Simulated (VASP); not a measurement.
# How long does r²SCAN take for MnSb?

The system is a crystal of composition MnSb. A relaxation of cell and atoms at the r²SCAN-D3(BJ) level (2 atoms, 10×10×10 k mesh) finished in 15 min in VASP, with 1 MPI rank on an AMD EPYC (Zen 5).

Starting cell: 2 atoms, space group F-43m, edges of 4.331 Å, angles of 60°, 28.72 Å³ per atom. Relaxations of cell and atoms, run with VASP 6.6.1. Further output: populations. Settings: plane waves to 600 eV with PAW (Mn_pv, Sb); a 10×10×10 k mesh; spin-polarised.

| Method | Relaxed volume (Å³/atom) | Gap (eV) | Net moment (μB) | Wall time | Hardware |
| --- | --- | --- | --- | --- | --- |
| PBE | 29.50 | none | 4.00 | 2.2 min | 1 MPI rank, Intel Xeon |
| r²SCAN-D3(BJ) | 29.19 | none | 4.00 | 15 min | 1 MPI rank, AMD EPYC (Zen 5) |

No cost ratio is given, since the runs differ in hardware. The cell relaxes to 29.19 Å³ per atom with r²SCAN-D3(BJ), against 29.50 with PBE. The time of r²SCAN-D3(BJ) includes a first step with PBE, which took 64 s.

Each step of the r²SCAN-D3(BJ) run was launched with `mpirun -np 1 vasp_std > vasp.out`.

Each time is the wall time of a single run on a host shared with other jobs, which makes it rough. The results hold for the settings shown, and need not be converged.
